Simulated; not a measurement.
# The cost of calculations on TeF6

The system is a crystal of composition TeF6. A relaxation of cell and atoms at the r²SCAN+rVV10 level (7 atoms, 4×4×4 k mesh) finished in 25 s, on 4 threads of an Arm Neoverse V1.

Starting cell: 7 atoms, space group Pm-3m, edges of 5.188 Å, angles of 90°, 19.95 Å³ per atom. Relaxation of cell and atoms, computed with an electronic-structure code. Settings: plane waves to 500 eV with PAW; a 4×4×4 k mesh; no spin polarisation. r²SCAN+rVV10 took 25 s on 4 threads of an Arm Neoverse V1. Result: relaxed volume 19.23 Å³/atom, no gap.

Starting cell: 7 atoms, space group Pm-3m, edges of 5.341 Å, angles of 90°, 21.77 Å³ per atom. Relaxation of cell and atoms, computed with an electronic-structure code. Settings: plane waves to 420 eV with PAW; an 8×8×8 k mesh; no spin polarisation. PBE took 57 s on 1 thread of an Intel Xeon 6975P-C (Granite Rapids). Result: relaxed volume 22.96 Å³/atom, no gap.

The r²SCAN+rVV10 run was launched with `dft run input.yaml --threads 4 --pin off --max-ram 4608MiB --backend cpu --events-out ev --progress --plain --runs-dir out`.

Each time is the wall time of a single run on a shared host, where other jobs can slow it. The times of the program are those of a development build of December 2026. The results hold for the settings shown, and need not be converged.
